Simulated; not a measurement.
# Timings for Sr16Ti16CuO48: PBE and r²SCAN

The system is a supercell of composition Sr16Ti16CuO48. A run at the r²SCAN level (81 atoms, 1×1×1 k mesh) finished in 28 s, on 8 threads of an AMD EPYC 9R14 (Zen 4). Every run below took under a minute.

Cell: 81 atoms, edges of 11.134 Å, angles of 60°, 12.05 Å³ per atom. Single points with forces, run with an electronic-structure code. Settings: spin-polarised; total moment held. Each one ran with 8 threads of an AMD EPYC 9R14 (Zen 4).
- PBE (plane waves to 420 eV with PAW (an earlier set); 1×1×1 shifted mesh): 38 s; gap 0.26 eV, largest force 0.172 eV/Å, net moment 1.00 μB
- r²SCAN (plane waves to 500 eV with PAW (an earlier set); 1×1×1 mesh): 28 s; gap 0.41 eV, largest force 0.384 eV/Å, net moment 1.00 μB

No cost ratio is given, since the runs differ in settings.

The r²SCAN run was launched with `dft run input.yaml --threads 8 --pin off --max-ram 19783MiB --backend cpu --events-out ev --progress --plain --runs-dir out`.

Times are wall-clock times, each measured once on a shared host, where other jobs can slow it. The program was a development build of December 2026, and later builds may differ in speed. With spin, its times can include a search for a lower state. Gaps lie between the cell's highest filled and lowest empty level on the k mesh. Some runs may not have reached the lowest state. The results hold for the settings shown, and need not be converged.
